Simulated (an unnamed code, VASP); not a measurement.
The cost of calculations on InSi31C32

The system is a supercell of composition InSi31C32 with a charge of −1 per cell. A run at the HSE06 level (64 atoms, 1×1×1 k mesh) needed 2.9 min in VASP, on one NVIDIA H100 GPU and 1 MPI rank on an AMD EPYC 7R13 (Zen 3).

Cell: 64 atoms, edges of 8.714 Å, angles of 90°, 10.34 Å³ per atom. Single points with forces, stress and fields on a grid, run with VASP 6.6.1. Settings: plane waves to 520 eV with PAW (C, In_d, Si); no spin polarisation.

Method  k mesh         Largest force (eV/Å)  Wall time  Hardware                                             Notes
PBEsol  1×1×1 shifted  0.033                 3.4 min    1 MPI rank, AMD EPYC 7R13 (Zen 3)                    symmetry off
HSE06   1×1×1          0.254                 2.9 min    1 × NVIDIA H100 + 1 MPI rank, AMD EPYC 7R13 (Zen 3)  PRECFOCK = Fast

No cost ratio is given, since the runs differ in hardware and settings. The time of HSE06 includes a first step with PBE, which took 31 s.

The cell is the same as above. Single points with forces and populations, computed with the unnamed code. Settings: no spin polarisation.

Method  Basis        k mesh         Gap (eV)  Largest force (eV/Å)  Hardware                                            Notes
PBEsol  PAW, 420 eV  3×3×3          1.11      0.143                 1 × NVIDIA H100 + 2 threads, AMD EPYC 7R13 (Zen 3)
r²SCAN  PAW, 500 eV  1×1×1 shifted  2.55      0.110                 1 × NVIDIA GB300 + 8 threads, Arm Neoverse V2       symmetry off; also analysis of states

Each step of the HSE06 run was launched with:
    mpirun -np 1 vasp_gam > vasp.out

Times are wall-clock times, each measured once on a host shared with other jobs, which makes it rough. Other jobs may have used the GPU too. The unnamed code was a development build of December 2026. Gaps lie between the cell's highest filled and lowest empty level on the k mesh. The 1×1×1 mesh is coarse, and a denser one would cost more. Results belong to these settings; their convergence is not shown here.
